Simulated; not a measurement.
# Timings for C3H7KO: HF and r²SCAN

C3H7KO (SMILES [KH-][O+]1CCC1) has 12 atoms, and is taken here as neutral and with spin multiplicity 1. A run at the r²SCAN-D4/def2-SVP level (115 basis functions) needed 2.8 s, on 2 threads of an Arm Neoverse V2. Every run below took under ten seconds.

Neighbour distances include: K–O 2.38 Å, C–O 1.43 Å, C–C 1.53 Å, K–H 1.81 Å. Single points, computed with an electronic-structure code. Each one ran with 2 threads of an Arm Neoverse V2.

| Method | Basis | Energy (hartree) | Wall time | Notes |
| --- | --- | --- | --- | --- |
| r²SCAN-D4 | def2-SVP (115 functions) | −793.18564 | 2.8 s | no search from other starts |
| HF | STO-3G (40 functions) | −783.11281 | 0.18 s |  |

No ratio is drawn from the two times, since the runs differ in settings.

The r²SCAN-D4/def2-SVP run was launched with `dft run input.yaml --threads 2 --pin off --max-ram 4350MiB --events-out events.jsonl --progress --plain --runs-dir runs`.

Times are wall-clock times, each measured once on a host shared with other jobs, which makes it rough. The times of the program are those of a development build of December 2026. Unless noted, its times include a search for a lower state from other starts. Results belong to these settings; their convergence is not shown here.
